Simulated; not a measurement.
# What PBE and CCSD(T) cost for CH4BSn

CH4BSn (SMILES [CH-]=[B][SnH3]) has 7 atoms, and is taken here with a charge of −1 and with spin multiplicity 1. A run at the CCSD(T)/def2-TZVPPD level (198 basis functions) needed 75 s, on 2 threads of an Arm Neoverse V2. Every run below took under five minutes.

Neighbour distances: B–Sn 2.15 Å, B–C 1.32 Å, Sn–H 1.74 Å, C–H 1.07 Å. Single points, run with an electronic-structure code. Settings: def2-TZVPPD (198 functions); core potential. Hardware for each run: 2 threads of an Arm Neoverse V2.
- PBE-D4: 2.3 s; energy −279.52146 hartree
- r²SCAN-D4: 4.2 s; energy −279.65746 hartree
- B3LYP-D4: 3.4 s; energy −279.71540 hartree
- PBE0-D4: 2.9 s; energy −279.53871 hartree, HOMO–LUMO gap 4.03 eV
- ωB97M-V: 11 s; energy −279.53092 hartree
- CCSD(T) (6 frozen orbitals): 75 s; energy −278.82534 hartree, correlation energy −0.66641 hartree

On like hardware and at like settings, r²SCAN-D4 took about 1.8 times as long as PBE-D4, ωB97M-V about 4.6 times and CCSD(T) about 32 times.

The CCSD(T) run was launched with `dft run in.yaml --threads 2 --pin off --events-out ev --progress --plain --max-ram 4352MiB`.

Times are wall-clock times, each measured once on a host shared with other jobs, which makes it rough. The times of the program are those of a development build of December 2026. Unless noted, its times include a search for a lower state from other starts. Results belong to these settings; their convergence is not shown here.
